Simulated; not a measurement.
# How long does r²SCAN take for SiSbNH2F?

SiSbNH2F (SMILES F[Si]1=[SbH+][NH]1) has 6 atoms, and is taken here with a charge of +1 and with spin multiplicity 1. A run at the r²SCAN-D4/def2-SVP level (82 basis functions) finished in 1.5 s, on 2 threads of an Arm Neoverse V2. Every run below took under ten seconds.

Neighbour distances include: Si–Sb 3.04 Å, Sb–N 1.92 Å, Si–F 1.61 Å, Si–N 1.78 Å. Single points, run with an electronic-structure code. Hardware for each run: 2 threads of an Arm Neoverse V2.
- r²SCAN-D4 (def2-SVP, 82 functions; no search from other starts; core potential): 1.5 s; energy −685.06216 hartree, HOMO–LUMO gap 1.45 eV
- HF (STO-3G, 48 functions): 0.34 s; energy −6689.75006 hartree

No ratio is drawn from the two times, since the runs differ in settings.

The r²SCAN-D4/def2-SVP run was launched with `dft run input.yaml --threads 2 --pin off --max-ram 4350MiB --events-out events.jsonl --progress --plain --runs-dir runs`.

Times are wall-clock times, each measured once on a host shared with other jobs, which makes it rough. The times of the program are those of a development build of December 2026. Unless noted, its times include a search for a lower state from other starts. The results hold for the settings shown, and need not be converged.
